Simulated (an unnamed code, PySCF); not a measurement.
# What PBE and MP2 cost for C2H6Si2

C2H6Si2 (SMILES [SiH3]C#C[SiH3]) has 10 atoms, and is taken here as neutral and with spin multiplicity 1. A run at the MP2/def2-QZVPP level (422 basis functions) took 14 s in the unnamed code, on 4 threads of an Intel Xeon Platinum 8259CL (Cascade Lake).

Neighbour distances: Si–C 1.82 Å, C–C 1.21 Å, Si–H 1.48 Å. Single points, run with the unnamed code. Hardware for each run: 4 threads of an Intel Xeon Platinum 8259CL (Cascade Lake).

| Method | Basis | Energy (hartree) | Correlation energy (hartree) | Wall time | Notes |
| --- | --- | --- | --- | --- | --- |
| LDA | def2-TZVPP | −655.69713 | – | 0.95 s |  |
| PBE-D4 | def2-TZVPP | −658.38109 | – | 1.4 s |  |
| r²SCAN-D4 | def2-TZVPP | −658.68903 | – | 2.7 s |  |
| B3LYP-D4 | def2-TZVPP | −658.85800 | – | 2.2 s |  |
| PBE0-D4 | def2-SVP (94 functions) | −658.15607 | – | 0.75 s |  |
| ωB97M-V | def2-TZVPP | −658.70521 | – | 5.1 s |  |
| B2PLYP | def2-TZVPP | −658.48244 | – | 4.1 s | 12 frozen orbitals |
| MP2 | def2-QZVPP (422 functions) | −657.70960 | −0.58672 | 14 s | 12 frozen orbitals |
| CCSD(T) | def2-TZVPP | −657.72547 | −0.62384 | 17 s | 12 frozen orbitals |

With matching settings and hardware, ωB97M-V/def2-TZVPP took about 3.8 times as long as PBE-D4/def2-TZVPP, B2PLYP/def2-TZVPP about 3.1 times and CCSD(T)/def2-TZVPP about 13 times. No ratio to PBE-D4/def2-TZVPP is drawn for PBE0-D4/def2-SVP or MP2/def2-QZVPP, since the runs differ in settings.

Another geometry was used too. Neighbour distances: Si–C 1.85 Å, C–C 1.21 Å, Si–H 1.47 Å. NMR calculations with field gradients, run with PySCF 2.14.0 (with in-house routines). Settings: density fitting. Hardware for each run: 1 thread of an AMD EPYC 7R13 (Zen 3).

| Method | Basis | Mean C shielding (ppm) | Mean H shielding (ppm) | HOMO–LUMO gap (eV) | Notes |
| --- | --- | --- | --- | --- | --- |
| OLYP | def2-TZVP (172 functions) | 79.7 | 27.48 | 5.63 | continuum solvent, methanol |
| PBE0 | pcSseg-1 (112 functions) | 72.5 | 27.48 | 7.68 |  |

The MP2/def2-QZVPP run was launched with `dft run input.yaml --threads 4 --pin off --max-ram 10240MiB --backend cpu --events-out ev --progress --plain --runs-dir out`.

Each time is the wall time of a single run on a shared host, where other jobs can slow it. The times of the unnamed code are those of a development build of December 2026. Unless noted, its times include a search for a lower state from other starts. The results hold for the settings shown, and need not be converged.
